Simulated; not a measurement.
C4H11BO: results and run times by method

C4H11BO (SMILES BOCCCC) has 17 atoms, and is taken here as neutral and with spin multiplicity 1. A run at the r²SCAN-D4/def2-SVP level (139 basis functions) needed 2.2 s, on 2 threads of an Intel Xeon at 2.7 GHz. Every run below took under ten seconds.

Neighbour distances include: C–O 1.41 Å, B–O 1.32 Å, C–C 1.52 to 1.53 Å, C–H 1.09 to 1.10 Å. Single points, run with an electronic-structure code. Each one ran with 2 threads of an Intel Xeon at 2.7 GHz.

Method     Basis                     Energy (hartree)  Wall time  Notes
r²SCAN-D4  def2-SVP (139 functions)  −258.79414        2.2 s      no search from other starts
HF         STO-3G (41 functions)     −254.30894        0.31 s

No cost ratio is given, since the runs differ in settings.

The r²SCAN-D4/def2-SVP run was launched with:
    dft run input.yaml --threads 2 --pin off --max-ram 5220MiB --events-out events.jsonl --progress --plain --runs-dir runs

Each time is the wall time of a single run on a host shared with other jobs, which makes it rough. The program was a development build of December 2026, and later builds may differ in speed. Unless noted, its times include a search for a lower state from other starts. The results hold for the settings shown, and need not be converged.
